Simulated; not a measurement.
# How long does r²SCAN take for RbHg3?

The system is a crystal of composition RbHg3. A relaxation of cell and atoms at the r²SCAN level (8 atoms, 6×6×8 k mesh) finished in 3.3 min, on 1 thread of an AMD EPYC 9R45 (Zen 5).

Starting cell: 8 atoms, space group P6_3/mmc, edges of 7.429, 7.429 and 5.524 Å, angles of 90°, 90° and 120°, 33.00 Å³ per atom. Relaxations of cell and atoms, run with an electronic-structure code. Settings: a 6×6×8 k mesh; no spin polarisation.
- PBE (plane waves to 420 eV with PAW): 6.0 min on 1 thread of an Intel Xeon Platinum 8259CL (Cascade Lake); relaxed volume 35.84 Å³/atom, no gap
- r²SCAN (plane waves to 500 eV with PAW; also fields on a grid): 3.3 min on 1 thread of an AMD EPYC 9R45 (Zen 5); relaxed volume 33.26 Å³/atom, no gap

No ratio is drawn from the two times, since the runs differ in hardware and settings.

The r²SCAN run was launched with `dft run input.yaml --threads 1 --pin off --max-ram 3072MiB --backend cpu --events-out ev --progress --plain --runs-dir out`.

Times are wall-clock times, each measured once on a shared host, where other jobs can slow it. The times of the program are those of a development build of December 2026. The results hold for the settings shown, and need not be converged.
